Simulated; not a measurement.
# Timings for Be2ZnSO3: PBE and r²SCAN

The system is a periodic cell of composition Be2ZnSO3. A run at the r²SCAN level (7 atoms, 6×6×6 k mesh) needed 29 s, on 1 thread of an Intel Xeon 6975P-C (Granite Rapids). Every run below took under five minutes.

Cell: 7 atoms, space group P1, edges of 4.490, 4.694 and 4.657 Å, angles of 109.5°, 102° and 98.7°, 12.55 Å³ per atom. Single points with forces and stress, run with an electronic-structure code. Settings: a 6×6×6 k mesh; no spin polarisation. Hardware for each run: 1 thread of an Intel Xeon 6975P-C (Granite Rapids).

| Method | Basis | Gap (eV) | Pressure (GPa) | Largest force (eV/Å) | Wall time | Notes |
| --- | --- | --- | --- | --- | --- | --- |
| PBE | PAW, 420 eV | 2.20 | 0.0 | 0.008 | 2.2 min | also bands on a path, DOS, Bader charges, populations and fields on a grid |
| r²SCAN | PAW, 500 eV | 2.53 | −3.3 | 0.259 | 29 s |  |

No ratio is drawn from the two times, since the runs differ in settings.

The r²SCAN run was launched with `dft run input.yaml --threads 1 --pin off --max-ram 2560MiB --backend cpu --events-out ev --progress --plain --runs-dir out`.

Times are wall-clock times, each measured once on a host shared with other jobs, which makes it rough. The times of the program are those of a development build of December 2026. Gaps are read on the k mesh, which can miss the band edges. Results belong to these settings; their convergence is not shown here.
